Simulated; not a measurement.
# What HF and r²SCAN cost for CH2OSn2

CH2OSn2 (SMILES O=[C]=[SnH][SnH]) has 6 atoms, and is taken here as neutral and with spin multiplicity 1. A run at the r²SCAN-D4/def2-SVP level (90 basis functions) took 4.8 s, on 1 thread of an Intel Xeon at 2.5 GHz (Skylake/Cascade Lake). Every run below took under ten seconds.

Neighbour distances: Sn–Sn 2.94 Å, Sn–C 2.11 Å, C–O 1.15 Å, Sn–H 1.78 to 1.82 Å. Single points, computed with an electronic-structure code. Each one ran with 1 thread of an Intel Xeon at 2.5 GHz (Skylake/Cascade Lake).

| Method | Basis | Energy (hartree) | Wall time | Notes |
| --- | --- | --- | --- | --- |
| r²SCAN-D4 | def2-SVP (90 functions) | −543.09567 | 4.8 s | no search from other starts; core potential |
| HF | STO-3G (66 functions) | −12038.89517 | 5.1 s |  |

No cost ratio is given, since the runs differ in settings.

The r²SCAN-D4/def2-SVP run was launched with `dft run input.yaml --threads 1 --pin off --max-ram 2610MiB --events-out events.jsonl --progress --plain --runs-dir runs`.

Times are wall-clock times, each measured once on a shared host, where other jobs can slow it. The program was a development build of December 2026, and later builds may differ in speed. Unless noted, its times include a search for a lower state from other starts. The results hold for the settings shown, and need not be converged.
